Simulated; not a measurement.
Timings for C4H6O4: HF and r²SCAN

C4H6O4 (SMILES COC(C=O)OC=O) has 14 atoms, and is taken here as neutral and with spin multiplicity 1. A run at the r²SCAN-D4/def2-SVP level (142 basis functions) finished in 1.8 s, on 4 threads of an Arm Neoverse V1. Every run below took under ten seconds.

Neighbour distances: C–O 1.19 to 1.43 Å, C–C 1.53 Å, C–H 1.09 to 1.11 Å. Single points, computed with an electronic-structure code. Each run used 4 threads of an Arm Neoverse V1.

Method     Basis                     Energy (hartree)  Wall time  Notes
r²SCAN-D4  def2-SVP (142 functions)  −456.31777        1.8 s      no search from other starts
HF         STO-3G (46 functions)     −448.42574        0.22 s

No cost ratio is given, since the runs differ in settings.

The r²SCAN-D4/def2-SVP run was launched with:
    dft run input.yaml --threads 4 --pin off --max-ram 8700MiB --events-out events.jsonl --progress --plain --runs-dir runs

Times are wall-clock times, each measured once on a shared host, where other jobs can slow it. The program was a development build of December 2026, and later builds may differ in speed. Unless noted, its times include a search for a lower state from other starts. Results belong to these settings; their convergence is not shown here.
